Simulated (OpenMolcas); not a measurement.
Timings for SiHOF: PBE, B3LYP and more

SiHOF has 4 atoms, and is taken here with a charge of +1 and with spin multiplicity 2. A run at the B3LYP/STO-3G level (20 basis functions) finished in 7.5 s in OpenMolcas, on 1 thread of an Arm Neoverse V2. Every run below took under a minute.

Neighbour distances: Si–F 1.65 Å, Si–O 1.61 Å, O–H 0.96 Å. Single points, computed with OpenMolcas 26.06. Settings: STO-3G (20 functions); unrestricted. Each one ran with 1 thread of an Arm Neoverse V2.

Method  Energy (hartree)  Wall time
PBE     −458.71363        7.2 s
SVWN5   −456.66533        5.7 s
r²SCAN  −458.97307        11 s
HF      −457.82948        1.7 s
B3LYP   −459.02644        7.5 s
M06-2X  −459.04301        8.4 s
PBE0    −458.76961        6.0 s

With matching settings and hardware, r²SCAN took about 1.5 times as long as PBE, and PBE0 about 0.83 times. A ratio under one can come from fewer iterations or a quieter host.

The B3LYP run was launched with:
    pymolcas job.inp > job.log

Each time is the wall time of a single run on a shared host, where other jobs can slow it. Results belong to these settings; their convergence is not shown here.
